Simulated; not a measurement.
What r²SCAN and PBE0 cost for Si3NH8Cl

Si3NH8Cl (SMILES [SiH3]N([SiH3])[SiH2]Cl) has 13 atoms, and is taken here as neutral and with spin multiplicity 3, which need not be its ground state. A run at the PBE0/def2-SVPD level (183 basis functions) finished in 17 s, on 2 threads of an Intel Xeon Platinum 8259CL (Cascade Lake).

Neighbour distances: Si–Cl 2.09 Å, Si–N 1.73 to 1.77 Å, Si–H 1.48 to 1.49 Å. Single point, run with an electronic-structure code. Settings: def2-SVPD (183 functions); unrestricted. PBE0 took 17 s on 2 threads of an Intel Xeon Platinum 8259CL (Cascade Lake). Result: energy −1387.09477 hartree.

Another geometry was used too. Neighbour distances: Si–Cl 2.00 Å, Si–N 1.73 to 1.75 Å, Si–H 1.45 to 1.47 Å. Single point, computed with an electronic-structure code. Settings: def2-SVP (126 functions); unrestricted; no search from other starts. r²SCAN-D4 took 5.7 s on 2 threads of an Intel Xeon Platinum 8259CL (Cascade Lake). Result: energy −1387.52543 hartree.

The PBE0/def2-SVPD run was launched with:
    dft run input.yaml --threads 2 --pin off --max-ram 4350MiB --events-out events.jsonl --progress --plain --runs-dir runs

Times are wall-clock times, each measured once on a shared host, where other jobs can slow it. The program was a development build of December 2026, and later builds may differ in speed. Unless noted, its times include a search for a lower state from other starts. The results hold for the settings shown, and need not be converged.
